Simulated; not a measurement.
# What HF and r²SCAN cost for C2HMgP

C2HMgP has 5 atoms, and is taken here as neutral and with spin multiplicity 1. A run at the r²SCAN-D4/def2-SVP level (69 basis functions) finished in 2.6 s, on 1 thread of an Arm Neoverse V1. Every run below took under ten seconds.

Neighbour distances: C–P 1.70 Å, Mg–C 2.04 Å, C–C 1.26 Å, P–H 1.41 Å. Single points, computed with an electronic-structure code. Hardware for each run: 1 thread of an Arm Neoverse V1.
- r²SCAN-D4 (def2-SVP, 69 functions; no search from other starts): 2.6 s; energy −617.77061 hartree
- HF (STO-3G, 29 functions): 0.16 s; energy −609.17528 hartree

No ratio is drawn from the two times, since the runs differ in settings.

The r²SCAN-D4/def2-SVP run was launched with `dft run input.yaml --threads 1 --pin off --max-ram 2610MiB --events-out events.jsonl --progress --plain --runs-dir runs`.

Times are wall-clock times, each measured once on a host shared with other jobs, which makes it rough. The times of the program are those of a development build of December 2026. Unless noted, its times include a search for a lower state from other starts. The results hold for the settings shown, and need not be converged.
